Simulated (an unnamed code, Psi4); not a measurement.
How long does MP2 take for MgNH3S?

MgNH3S (SMILES [NH2][Mg][SH]) has 6 atoms, and is taken here as neutral and with spin multiplicity 3, which need not be its ground state. A run at the MP2/def2-TZVP level (118 basis functions) took 11 s in Psi4, on 1 thread of an Intel Xeon 6975P-C (Granite Rapids).

Neighbour distances: Mg–S 2.29 Å, Mg–N 1.88 Å, S–H 1.34 Å, N–H 1.01 Å. Single points, run with Psi4 1.11. Settings: def2-TZVP (118 functions); unrestricted. Hardware for each run: 1 thread of an Intel Xeon 6975P-C (Granite Rapids).

Method  Energy (hartree)  Correlation energy (hartree)  Dipole (D)  Wall time  Notes
HF      −653.28362        –                             4.04        5.4 s
MP2     −653.84552        −0.56190                      –           11 s       7 frozen orbitals

No cost ratio is given, since the runs differ in settings.

Another geometry was used too. Neighbour distances: Mg–S 2.31 Å, Mg–N 1.82 Å, S–H 1.39 Å, N–H 1.07 to 1.08 Å. The geometry need not be a minimum. Single point with forces, computed with the unnamed code. Settings: def2-SVPD (92 functions); unrestricted; ωB97X-V. Result: energy −654.37683 hartree, dipole 5.91 D.

The MP2/def2-TZVP run was launched with:
    psi4 input.dat output.dat -n 1

Times are wall-clock times, each measured once on a host shared with other jobs, which makes it rough. The results hold for the settings shown, and need not be converged.
